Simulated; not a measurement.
# What PBEsol and HSE06 cost for Al32P31Cl

The system is a supercell of composition Al32P31Cl with a charge of −1 per cell. A run at the HSE06 level (64 atoms, 1×1×1 shifted k mesh) needed 34 s, on one NVIDIA GB300 GPU and 8 threads of an Arm Neoverse V2. Every run below took under a minute.

Cell: 64 atoms, edges of 10.940 Å, angles of 90°, 20.46 Å³ per atom. Single point with forces, populations and analysis of states, run with an electronic-structure code. Settings: plane waves to 420 eV with PAW; a 1×1×1 shifted k mesh; spin-polarised; symmetry off. HSE06 took 34 s on one NVIDIA GB300 GPU and 8 threads of an Arm Neoverse V2. Result: largest force 0.079 eV/Å.

At one k point in this cell, the results of HSE06 may be off.

Starting cell: 64 atoms, edges of 10.940 Å, angles of 90°, 20.46 Å³ per atom. Its atoms' positions may differ from those above. Relaxation of the atoms, run with an electronic-structure code. Further output: populations. Settings: plane waves to 420 eV with PAW; a 1×1×1 shifted k mesh; spin-polarised; symmetry off. PBEsol took 13 s on one NVIDIA GB300 GPU and 8 threads of an Arm Neoverse V2. Result: gap 0.05 eV, net moment 1.00 μB.

The HSE06 run was launched with `dft run in.yaml --threads 8 --pin off --max-ram 118750MiB --runs-dir r --events-out ev --progress --plain --backend cuda --devices 0,`.

Each time is the wall time of a single run on a host shared with other jobs, which makes it rough. Other jobs may have used the GPU too. The program was a development build of December 2026, and later builds may differ in speed. With spin, its times can include a search for a lower state. Gaps lie between the cell's highest filled and lowest empty level on the k mesh. The results hold for the settings shown, and need not be converged.
